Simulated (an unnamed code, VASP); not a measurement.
# Cs8LiCa6F24 at 2 levels of theory: results, times and hardware

The system is a supercell of composition Cs8LiCa6F24. A run at the HSE06 level (39 atoms, 1×1×1 shifted k mesh) finished in 33 s in the unnamed code, on one NVIDIA GB200 GPU and 8 threads of an Arm Neoverse V2.

Cell: 39 atoms, edges of 8.989 Å, angles of 90°, 18.62 Å³ per atom. Single point with forces, populations and analysis of states, run with the unnamed code. Settings: plane waves to 420 eV with PAW; a 1×1×1 shifted k mesh; spin-polarised; symmetry off; total moment held. HSE06 took 33 s on one NVIDIA GB200 GPU and 8 threads of an Arm Neoverse V2. Result: gap 0.36 eV, largest force 0.211 eV/Å, net moment 1.00 μB.

At one k point in this cell, the results of HSE06 may be off.

Cell: 39 atoms, edges of 8.989 Å, angles of 90°, 18.62 Å³ per atom. Its atoms' positions may differ from those above. Single point with forces, stress and populations, computed with VASP 6.6.1. Settings: plane waves to 650 eV with PAW (Ca_sv, Cs_sv, F, Li_sv); a 1×1×1 shifted k mesh; spin-polarised; symmetry off; total moment held; PBEsol, with 4 MPI ranks on an Intel Xeon Platinum 8375C (Ice Lake). Result: pressure −0.5 GPa, largest force 0.085 eV/Å, net moment 1.00 μB.

The HSE06 run was launched with `dft run in.yaml --threads 8 --pin off --max-ram 118750MiB --runs-dir r --events-out ev --progress --plain --backend cuda --devices 0, --max-vram 170GiB`.

Each time is the wall time of a single run on a shared host, where other jobs can slow it. Other jobs may have used the GPU too. The unnamed code was a development build of December 2026, and later builds may differ in speed. With spin, its times can include a search for a lower state. Gaps lie between the cell's highest filled and lowest empty level on the k mesh. The 1×1×1 mesh is coarse, and a denser one would cost more. Some runs may not have reached the lowest state. The results hold for the settings shown, and need not be converged.
